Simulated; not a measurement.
# MgSiH3 at 6 levels of theory: results, times and hardware

MgSiH3 has 5 atoms, and is taken here with a charge of +1 and with spin multiplicity 1. A run at the CCSD(T)/def2-TZVPP level (116 basis functions) needed 5.5 s, on 2 threads of an Arm Neoverse V1. Every run below took under ten seconds.

Neighbour distances: Mg–Si 2.68 Å, Si–H 1.53 Å, H–H 0.76 Å. No bond of normal length joins MgSiH and H2, which come within 2.44 Å. Single points, run with an electronic-structure code. Settings: def2-TZVPP (116 functions). Each run used 2 threads of an Arm Neoverse V1.

| Method | Energy (hartree) | Correlation energy (hartree) | HOMO–LUMO gap (eV) | Wall time | Notes |
| --- | --- | --- | --- | --- | --- |
| PBE-D4 | −490.75188 | – | – | 1.3 s |  |
| r²SCAN-D4 | −490.96110 | – | – | 1.8 s |  |
| B3LYP-D4 | −491.08135 | – | – | 1.0 s |  |
| PBE0-D4 | −490.79462 | – | 3.15 | 0.90 s |  |
| ωB97M-V | −490.98394 | – | – | 4.1 s |  |
| CCSD(T) | −490.31804 | −0.35464 | – | 5.5 s | 6 frozen orbitals |

With matching settings and hardware, r²SCAN-D4 took about 1.4 times as long as PBE-D4, ωB97M-V about 3.1 times and CCSD(T) about 4.1 times. No ratio to PBE-D4 is drawn for PBE0-D4, because of a very short run.

The CCSD(T) run was launched with `dft run in.yaml --threads 2 --pin off --events-out ev --progress --plain --max-ram 4352MiB`.

Each time is the wall time of a single run on a shared host, where other jobs can slow it. The program was a development build of December 2026, and later builds may differ in speed. Unless noted, its times include a search for a lower state from other starts. The results hold for the settings shown, and need not be converged.
